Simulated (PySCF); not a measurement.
Timings for C5H7O: M06-2X and PBE0

C5H7O (SMILES [OH+]=CC1C2CC12) has 13 atoms, and is taken here with a charge of +1 and with spin multiplicity 1. A TDDFT calculation at the PBE0/def2-SVPD level (179 basis functions) took 20 s in PySCF, on 1 thread of an AMD EPYC 7R43 (Zen 3).

Neighbour distances: C–O 1.27 Å, C–C 1.42 to 1.54 Å, O–H 0.98 Å, C–H 1.09 to 1.10 Å. TDDFT calculation with polarisability, run with PySCF 2.14.0 (with in-house routines). Settings: def2-SVPD (179 functions); density fitting. PBE0 (6 singlets) took 20 s on 1 thread of an AMD EPYC 7R43 (Zen 3). Result: lowest singlet excitation 3.79 eV, HOMO–LUMO gap 5.25 eV.

The geometry is the same as above. Single point, computed with PySCF 2.14.0 (with in-house routines). Settings: def2-TZVP (228 functions); density fitting. M06-2X took 32 s on 1 thread of an AMD EPYC 7R43 (Zen 3). Result: energy −269.58250 hartree, HOMO–LUMO gap 7.51 eV.

Each time is the wall time of a single run on a host shared with other jobs, which makes it rough. The results hold for the settings shown, and need not be converged.
